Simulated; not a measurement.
# What HF and r²SCAN cost for BSiHOF2

BSiHOF2 (SMILES O=[SiH]B(F)F) has 6 atoms, and is taken here as neutral and with spin multiplicity 1. A run at the r²SCAN-D4/def2-SVP level (79 basis functions) needed 0.99 s, on 1 thread of an Intel Xeon 6975P-C (Granite Rapids).

Neighbour distances: Si–O 1.51 Å, B–Si 1.99 Å, B–F 1.32 Å, Si–H 1.47 Å. Single points, computed with an electronic-structure code. Hardware for each run: 1 thread of an Intel Xeon 6975P-C (Granite Rapids).

| Method | Basis | Energy (hartree) | HOMO–LUMO gap (eV) | Wall time | Notes |
| --- | --- | --- | --- | --- | --- |
| r²SCAN-D4 | def2-SVP (79 functions) | −589.45774 | 3.12 | 0.99 s | no search from other starts |
| HF | STO-3G (30 functions) | −580.50915 | – | 0.20 s |  |

No ratio is drawn from the two times, since the runs differ in settings.

The r²SCAN-D4/def2-SVP run was launched with `dft run input.yaml --threads 1 --pin off --max-ram 2610MiB --events-out events.jsonl --progress --plain --runs-dir runs`.

Times are wall-clock times, each measured once on a host shared with other jobs, which makes it rough. The times of the program are those of a development build of December 2026. Unless noted, its times include a search for a lower state from other starts. The results hold for the settings shown, and need not be converged.
